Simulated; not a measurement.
# What PBE and PBE0 cost for Sn2Cl4

Sn2Cl4 has 6 atoms, and is taken here as neutral and with spin multiplicity 3, which need not be its ground state. A run at the PBE0-D4/def2-TZVP level (248 basis functions) finished in 25 s, on 4 threads of an Arm Neoverse V2.

Neighbour distances: Sn–Cl 2.42 to 2.71 Å. Single points, run with an electronic-structure code. Settings: def2-TZVP (248 functions); unrestricted; no search from other starts; core potential. Each run used 4 threads of an Arm Neoverse V2.

| Method | Energy (hartree) | Wall time | Notes |
| --- | --- | --- | --- |
| PBE-D4 | −2268.86778 | 7.0 s | started from an earlier run |
| r²SCAN-D4 | −2269.64386 | 17 s | started from an earlier run |
| PBE0-D4 | −2269.00992 | 25 s |  |

No ratio to PBE-D4 is drawn for r²SCAN-D4 or PBE0-D4, because of different settings or a start from an earlier run.

The PBE0-D4 run was launched with `dft run in.yaml --threads 4 --pin off --events-out ev --progress --plain --max-ram 4787MiB`.

Each time is the wall time of a single run on a host shared with other jobs, which makes it rough. The program was a development build of December 2026, and later builds may differ in speed. Results belong to these settings; their convergence is not shown here.
